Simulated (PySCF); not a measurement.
# How long does B3LYP take for C4H10GeS?

C4H10GeS (SMILES [GeH3][CH]1CCCS1) has 16 atoms, and is taken here as neutral and with spin multiplicity 1. An NMR calculation at the B3LYP/pcSseg-1 level (183 basis functions) took 20 s in PySCF, on 1 thread of an Arm Neoverse V2. Every run below took under a minute.

Neighbour distances include: Ge–C 1.99 Å, C–S 1.83 to 1.84 Å, C–C 1.52 Å, Ge–H 1.49 to 1.50 Å. NMR calculations, run with PySCF 2.14.0 (with in-house routines). Settings: pcSseg-1 (183 functions); density fitting; continuum solvent, dichloromethane. Each one ran with 1 thread of an Arm Neoverse V2.
- B3LYP: 20 s; mean C shielding 144.5 ppm, mean H shielding 28.97 ppm, HOMO–LUMO gap 6.51 eV
- B97-2 (also field gradients and fields on a grid): 29 s; mean C shielding 150.3 ppm, mean H shielding 28.97 ppm, HOMO–LUMO gap 6.69 eV

No cost ratio is given, since the runs differ in settings.

Each time is the wall time of a single run on a host shared with other jobs, which makes it rough. Results belong to these settings; their convergence is not shown here.
